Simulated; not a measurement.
# How long does CCSD(T) take for GaH4SeO2?

GaH4SeO2 has 8 atoms, and is taken here with a charge of +1 and with spin multiplicity 1. A run at the CCSD(T)/def2-SVP level (112 basis functions) took 28 s, on 2 threads of an Arm Neoverse N1. Every run below took under a minute.

Neighbour distances: Se–O 1.85 Å, Ga–O 2.18 to 2.26 Å, Se–H 1.48 Å, O–H 0.97 to 0.98 Å. Single points, run with an electronic-structure code. Hardware for each run: 2 threads of an Arm Neoverse N1.
- MP2 (def2-TZVPP, 214 functions; 20 frozen orbitals): 11 s; energy −4475.98489 hartree, correlation energy −0.96982 hartree
- CCSD(T) (def2-SVP, 112 functions; 20 frozen orbitals): 28 s; energy −4475.13048 hartree, correlation energy −0.85284 hartree

No ratio is drawn from the two times, since the runs differ in settings.

Another geometry was used too. Neighbour distances: Se–O 1.91 Å, Ga–O 2.24 to 2.33 Å, Se–H 1.45 Å, O–H 0.97 Å. Single point, run with an electronic-structure code. Settings: def2-SVP (112 functions); no search from other starts. r²SCAN-D4 took 3.9 s on 2 threads of an Arm Neoverse N1. Result: energy −4478.28548 hartree.

The CCSD(T)/def2-SVP run was launched with `dft run input.yaml --threads 2 --pin off --max-ram 4350MiB --events-out events.jsonl --progress --plain --runs-dir runs`.

Times are wall-clock times, each measured once on a host shared with other jobs, which makes it rough. The times of the program are those of a development build of December 2026. Unless noted, its times include a search for a lower state from other starts. Results belong to these settings; their convergence is not shown here.
